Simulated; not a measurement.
# Timings for C4H8S3: r²SCAN, CCSD(T) and more

C4H8S3 (SMILES SC1CCSSC1) has 15 atoms, and is taken here as neutral and with spin multiplicity 1. A run at the CCSD(T)/def2-SVP level (150 basis functions) took 28 s, on 4 threads of an Arm Neoverse V1. Every run below took under a minute.

Neighbour distances include: S–S 2.09 Å, C–S 1.84 to 1.85 Å, C–C 1.53 to 1.56 Å, S–H 1.36 Å. Single points, run with an electronic-structure code. Each one ran with 4 threads of an Arm Neoverse V1.
- MP2 (def2-TZVPP, 362 functions; 19 frozen orbitals): 12 s; energy −1350.01683 hartree, correlation energy −1.21533 hartree
- CCSD(T) (def2-SVP, 150 functions; 19 frozen orbitals): 28 s; energy −1349.28718 hartree, correlation energy −1.07396 hartree

No cost ratio is given, since the runs differ in settings.

Another geometry was used too. Neighbour distances include: S–S 2.03 Å, C–S 1.83 to 1.84 Å, C–C 1.52 to 1.53 Å, S–H 1.33 Å. Single point, run with an electronic-structure code. Settings: def2-SVP (150 functions); no search from other starts. r²SCAN-D4 took 2.4 s on 4 threads of an Arm Neoverse V1. Result: energy −1351.15551 hartree.

The CCSD(T)/def2-SVP run was launched with `dft run input.yaml --threads 4 --pin off --max-ram 7830MiB --events-out events.jsonl --progress --plain --runs-dir runs`.

Times are wall-clock times, each measured once on a shared host, where other jobs can slow it. The program was a development build of December 2026, and later builds may differ in speed. Unless noted, its times include a search for a lower state from other starts. Results belong to these settings; their convergence is not shown here.
